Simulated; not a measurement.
# K3 at 3 levels of theory: results, times and hardware

K3 has 3 atoms, and is taken here as neutral and with spin multiplicity 2. A run at the PBE0/def2-TZVP level (99 basis functions) took 15 s, on 4 threads of an Intel Xeon 6975P-C (Granite Rapids). Every run below took under a minute.

Neighbour distances: K–K 4.40 Å. Single points, computed with an electronic-structure code. Settings: def2-TZVP (99 functions); unrestricted. Each one ran with 4 threads of an Intel Xeon 6975P-C (Granite Rapids).

| Method | Energy (hartree) | Wall time | Notes |
| --- | --- | --- | --- |
| PBE | −1799.10281 | 2.1 s | no search from other starts; started from an earlier run |
| r²SCAN | −1799.63613 | 5.5 s | no search from other starts; started from an earlier run |
| PBE0 | −1799.24352 | 15 s |  |

No ratio to PBE is drawn for r²SCAN or PBE0, because of different settings or a start from an earlier run. ⟨S²⟩ of the unrestricted determinant reaches 0.91, against 0.75 for a pure spin state.

The PBE0 run was launched with `dft run in.yaml --threads 4 --pin off --events-out ev --progress --plain --max-ram 3916MiB`.

Times are wall-clock times, each measured once on a shared host, where other jobs can slow it. The times of the program are those of a development build of December 2026. Unless noted, its times include a search for a lower state from other starts. Results belong to these settings; their convergence is not shown here.
